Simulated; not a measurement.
# How long does CCSD(T) take for CH2BSi?

CH2BSi (SMILES B#C[SiH2]) has 5 atoms, and is taken here as neutral and with spin multiplicity 2. A run at the CCSD(T)/def2-TZVPP level (132 basis functions) finished in 21 s, on 2 threads of an Arm Neoverse V2. Every run below took under a minute.

Neighbour distances: Si–C 1.68 Å, B–C 1.35 Å, Si–H 1.48 Å. Single points, computed with an electronic-structure code. Settings: def2-TZVPP (132 functions); unrestricted. Each run used 2 threads of an Arm Neoverse V2.

| Method | Energy (hartree) | Correlation energy (hartree) | Wall time | Notes |
| --- | --- | --- | --- | --- |
| PBE-D4 | −353.24599 | – | 1.7 s |  |
| r²SCAN-D4 | −353.42177 | – | 4.1 s |  |
| B3LYP-D4 | −353.51950 | – | 2.6 s |  |
| PBE0-D4 | −353.27716 | – | 2.2 s |  |
| ωB97M-V | −353.43025 | – | 8.0 s |  |
| CCSD(T) | −352.87769 | −0.37199 | 21 s | 7 frozen orbitals |

No ratio to PBE-D4 is drawn for the higher levels, because of different settings or searches for a lower state. ⟨S²⟩ of the unrestricted determinant reaches 1.01, against 0.75 for a pure spin state.

The CCSD(T) run was launched with `dft run in.yaml --threads 2 --pin off --events-out ev --progress --plain --max-ram 4352MiB`.

Times are wall-clock times, each measured once on a shared host, where other jobs can slow it. The times of the program are those of a development build of December 2026. Unless noted, its times include a search for a lower state from other starts. The results hold for the settings shown, and need not be converged.
